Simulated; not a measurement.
# The cost of calculations on Cd5Te2Se3

The system is a crystal of composition Cd5Te2Se3. A run at the r²SCAN level (10 atoms, 12×12×12 k mesh) needed 16 min, on 4 threads of an Intel Xeon Platinum 8375C (Ice Lake).

Cell: 10 atoms, space group I-4m2, edges of 16.195 Å, angles of 164°, 164° and 22.7°, 32.24 Å³ per atom. Single points with forces and stress, run with an electronic-structure code. Settings: no spin polarisation. Hardware for each run: 4 threads of an Intel Xeon Platinum 8375C (Ice Lake).
- PBE (plane waves to 420 eV with PAW; 6×6×6 mesh): 16 s; gap 0.39 eV, pressure 0.0 GPa, largest force 0.002 eV/Å
- r²SCAN (plane waves to 500 eV with PAW; 12×12×12 mesh; also bands on a path, DOS, Bader charges, populations and fields on a grid): 16 min; gap 0.85 eV, pressure −1.3 GPa, largest force 0.018 eV/Å

No ratio is drawn from the two times, since the runs differ in settings.

The r²SCAN run was launched with `dft run input.yaml --threads 4 --pin off --max-ram 8192MiB --backend cpu --events-out ev --progress --plain --runs-dir out`.

Times are wall-clock times, each measured once on a shared host, where other jobs can slow it. The program was a development build of December 2026, and later builds may differ in speed. Gaps are read on the k mesh, which can miss the band edges. Results belong to these settings; their convergence is not shown here.
